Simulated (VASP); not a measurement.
# Timings for CsMnCl3: LDA and r²SCAN

The system is a crystal of composition CsMnCl3. A run at the r²SCAN+U level (15 atoms, 4×4×4 k mesh) took 2.7 h in VASP, with 1 MPI rank on an Intel Xeon.

Cell: 15 atoms, space group R3m, edges of 10.081 Å, angles of 42.4°, 28.11 Å³ per atom. Single points with forces, stress and populations, computed with VASP 6.6.1. Settings: a 4×4×4 k mesh; spin-polarised.

| Method | Basis | Gap (eV) | Pressure (GPa) | Largest force (eV/Å) | Net moment (μB) | Wall time | Hardware | Notes |
| --- | --- | --- | --- | --- | --- | --- | --- | --- |
| LDA+U | PAW (Cl, Cs_sv, Mn_pv), 400 eV | 3.58 | −2.5 | 0.419 | 15.00 | 5.6 min | 4 MPI ranks, Intel Xeon Platinum 8559C (Emerald Rapids) | U = 5 eV on Mn; also field gradients |
| r²SCAN+U | PAW (Cl, Cs_sv, Mn_pv), 550 eV | 4.62 | 0.3 | 0.503 | 5.00 | 2.7 h | 1 MPI rank, Intel Xeon | U = 2.7 eV on Mn |

No ratio is drawn from the two times, since the runs differ in hardware and settings. The time of r²SCAN+U includes a first step with PBE, which took 44 min.

Each step of the r²SCAN+U run was launched with `mpirun -np 1 vasp_std > vasp.out`.

Each time is the wall time of a single run on a host shared with other jobs, which makes it rough. Gaps are read on the k mesh, which can miss the band edges. Results belong to these settings; their convergence is not shown here.
